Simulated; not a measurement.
C4H6GeOS at 3 levels of theory: results, times and hardware

C4H6GeOS (SMILES Oc1c[c]([GeH3])cs1) has 13 atoms, and is taken here as neutral and with spin multiplicity 1. A run at the CCSD(T)/def2-SVP level (150 basis functions) finished in 2.0 min, on 2 threads of an Intel Xeon at 2.5 GHz (Skylake/Cascade Lake).

Neighbour distances include: Ge–C 1.95 Å, C–S 1.74 to 1.75 Å, C–O 1.35 Å, C–C 1.38 to 1.44 Å. Single points, run with an electronic-structure code. Each one ran with 2 threads of an Intel Xeon at 2.5 GHz (Skylake/Cascade Lake).

Method   Basis                       Energy (hartree)  Correlation energy (hartree)  Wall time  Notes
MP2      def2-TZVPP (329 functions)  −2704.09535       −1.30934                      50 s       19 frozen orbitals
CCSD(T)  def2-SVP (150 functions)    −2703.27638       −1.15777                      2.0 min    19 frozen orbitals

No ratio is drawn from the two times, since the runs differ in settings.

Another geometry was used too. Neighbour distances include: Ge–C 1.94 Å, C–S 1.73 Å, C–O 1.35 Å, C–C 1.36 to 1.42 Å. Single point, run with an electronic-structure code. Settings: def2-SVP (150 functions); no search from other starts. r²SCAN-D4 took 6.9 s on 2 threads of an Intel Xeon at 2.5 GHz (Skylake/Cascade Lake). Result: energy −2705.71022 hartree, HOMO–LUMO gap 4.50 eV.

The CCSD(T)/def2-SVP run was launched with:
    dft run input.yaml --threads 2 --pin off --max-ram 5220MiB --events-out events.jsonl --progress --plain --runs-dir runs

Times are wall-clock times, each measured once on a shared host, where other jobs can slow it. The times of the program are those of a development build of December 2026. Unless noted, its times include a search for a lower state from other starts. The results hold for the settings shown, and need not be converged.
